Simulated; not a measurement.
Timings for Ca32F65: PBEsol and HSE06

The system is a supercell of composition Ca32F65. A run at the HSE06 level (97 atoms, 1×1×1 shifted k mesh) took 1.9 min, on one NVIDIA GB300 GPU and 8 threads of an Arm Neoverse V2. Every run below took under five minutes.

Cell: 97 atoms, edges of 10.843 Å, angles of 90°, 13.14 Å³ per atom. Single point with forces, populations and analysis of states, computed with an electronic-structure code. Settings: plane waves to 420 eV with PAW; a 1×1×1 shifted k mesh; spin-polarised; symmetry off. HSE06 took 1.9 min on one NVIDIA GB300 GPU and 8 threads of an Arm Neoverse V2. Result: gap 2.49 eV, largest force 0.412 eV/Å, net moment 1.00 μB.

Starting cell: 97 atoms, edges of 10.843 Å, angles of 90°, 13.14 Å³ per atom. Its atoms' positions may differ from those above. Relaxation of the atoms, computed with an electronic-structure code. Further output: populations. Settings: plane waves to 420 eV with PAW; a 1×1×1 shifted k mesh; spin-polarised; symmetry off. PBEsol took 40 s on one NVIDIA GB300 GPU and 8 threads of an Arm Neoverse V2. Result: gap 0.43 eV, net moment 1.00 μB.

The HSE06 run was launched with:
    dft run in.yaml --threads 8 --pin off --max-ram 118750MiB --runs-dir r --events-out ev --progress --plain --backend cuda --devices 0,

Times are wall-clock times, each measured once on a host shared with other jobs, which makes it rough. Other jobs may have used the GPU too. The times of the program are those of a development build of December 2026. With spin, its times can include a search for a lower state. Gaps lie between the cell's highest filled and lowest empty level on the k mesh. The results hold for the settings shown, and need not be converged.
